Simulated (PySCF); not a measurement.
# What PBE and B3LYP cost for C4H9Ga

C4H9Ga (SMILES C=[C]([GaH2])CC) has 14 atoms, and is taken here as neutral and with spin multiplicity 1. An NMR calculation at the B3LYP/pcSseg-1 level (154 basis functions) needed 14 s in PySCF, on 1 thread of an Arm Neoverse V2.

Neighbour distances: Ga–C 1.96 Å, C–C 1.34 to 1.53 Å, Ga–H 1.57 Å, C–H 1.10 Å. NMR calculations, computed with PySCF 2.14.0 (with in-house routines). Settings: pcSseg-1 (154 functions); density fitting.
- LDA: 17 s on 1 thread of an Arm Neoverse V2; mean C shielding 82.1 ppm, mean H shielding 26.95 ppm, HOMO–LUMO gap 3.91 eV
- PBE: 21 s on 1 thread of an Arm Neoverse V2; mean C shielding 85.5 ppm, mean H shielding 27.46 ppm, HOMO–LUMO gap 4.08 eV
- B3LYP: 14 s on 1 thread of an Arm Neoverse V2; mean C shielding 83.9 ppm, mean H shielding 27.75 ppm, HOMO–LUMO gap 5.51 eV
- PBE0: 23 s on 1 thread of an Arm Neoverse N1; mean C shielding 90.4 ppm, mean H shielding 27.63 ppm, HOMO–LUMO gap 5.99 eV

At the same numerical settings on the same kind of machine, B3LYP took about 0.68 times as long as PBE. A ratio under one can come from fewer iterations or a quieter host. No ratio to PBE is drawn for PBE0, since the runs differ in hardware.

Times are wall-clock times, each measured once on a host shared with other jobs, which makes it rough. The results hold for the settings shown, and need not be converged.
